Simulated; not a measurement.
# Timings for HfTi5Al10: PBEsol and r²SCAN

The system is a crystal of composition HfTi5Al10. A relaxation of cell and atoms at the r²SCAN level (16 atoms, 6×6×4 k mesh) finished in 91 s, on 2 threads of a virtual AMD Turin (Zen 5). Every run below took under five minutes.

Starting cell: 16 atoms, space group P4/mmm, edges of 5.554, 5.554 and 8.369 Å, angles of 90°, 16.13 Å³ per atom. Relaxation of cell and atoms, computed with an electronic-structure code. Settings: plane waves to 500 eV with PAW; a 6×6×4 k mesh; no spin polarisation. r²SCAN took 91 s on 2 threads of a virtual AMD Turin (Zen 5). Result: relaxed volume 16.18 Å³/atom, no gap.

Starting cell: 16 atoms, space group P4/mmm, edges of 5.532, 5.532 and 8.341 Å, angles of 90°, 15.95 Å³ per atom. Relaxation of cell and atoms, run with an electronic-structure code. Settings: plane waves to 420 eV with PAW; a 6×6×4 k mesh; no spin polarisation. PBEsol took 96 s on 2 threads of an Intel Xeon Platinum 8259CL (Cascade Lake). Result: relaxed volume 16.00 Å³/atom, no gap.

The r²SCAN run was launched with `dft run input.yaml --threads 2 --pin off --max-ram 5120MiB --backend cpu --events-out ev --progress --plain --runs-dir out`.

Each time is the wall time of a single run on a shared host, where other jobs can slow it. The program was a development build of December 2026, and later builds may differ in speed. Results belong to these settings; their convergence is not shown here.
